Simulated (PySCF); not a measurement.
# How long does B3LYP take for C2H13BN2Si2?

C2H13BN2Si2 (SMILES CNBNC[SiH2][SiH3]) has 20 atoms, and is taken here as neutral and with spin multiplicity 1. A run at the B3LYP/def2-SVP level (171 basis functions) needed 9.3 s in PySCF, on 1 thread of an Intel Xeon 6975P-C (Granite Rapids). Every run below took under a minute.

Neighbour distances include: Si–Si 2.31 Å, Si–C 1.92 Å, C–N 1.44 to 1.45 Å, B–N 1.40 Å. NMR calculation, computed with PySCF 2.14.0 (with in-house routines). Settings: pcSseg-1 (198 functions); density fitting; continuum solvent, tetrahydrofuran. WP04 took 23 s on 1 thread of an Intel Xeon 6975P-C (Granite Rapids). Result: mean C shielding 141.3 ppm, mean H shielding 29.14 ppm, HOMO–LUMO gap 5.84 eV.

The geometry is the same as above. Single point, computed with PySCF 2.14.0 (with in-house routines). Settings: def2-SVP (171 functions); density fitting; continuum solvent, tetrahydrofuran. B3LYP took 9.3 s on 1 thread of an Intel Xeon 6975P-C (Granite Rapids). Result: energy −797.14127 hartree, HOMO–LUMO gap 6.03 eV, dipole 1.36 D.

Each time is the wall time of a single run on a shared host, where other jobs can slow it. The results hold for the settings shown, and need not be converged.
